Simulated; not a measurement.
# How long does B3LYP take for H2S2O2?

H2S2O2 has 6 atoms, and is taken here as neutral and with spin multiplicity 1. A run at the B3LYP-D4/def2-TZVPP level (174 basis functions) finished in 4.6 s, on 2 threads of an Arm Neoverse N1. Every run below took under a minute.

Neighbour distances: S–O 1.63 Å, O–H 0.97 Å. No bond of normal length joins HSO and HSO, which come within 2.45 Å. Single points, computed with an electronic-structure code. Settings: def2-TZVPP (174 functions). Each one ran with 2 threads of an Arm Neoverse N1.

| Method | Energy (hartree) | HOMO–LUMO gap (eV) | Wall time |
| --- | --- | --- | --- |
| PBE-D4 | −947.53864 | – | 2.8 s |
| r²SCAN-D4 | −947.88617 | – | 7.0 s |
| B3LYP-D4 | −948.05108 | – | 4.6 s |
| PBE0-D4 | −947.56876 | 3.08 | 4.6 s |
| ωB97M-V | −947.90887 | – | 15 s |

With matching settings and hardware, r²SCAN-D4 took about 2.5 times as long as PBE-D4, and ωB97M-V about 5.3 times.

The B3LYP-D4 run was launched with `dft run in.yaml --threads 2 --pin off --events-out ev --progress --plain --max-ram 4352MiB`.

Each time is the wall time of a single run on a host shared with other jobs, which makes it rough. The program was a development build of December 2026, and later builds may differ in speed. Unless noted, its times include a search for a lower state from other starts. Results belong to these settings; their convergence is not shown here.
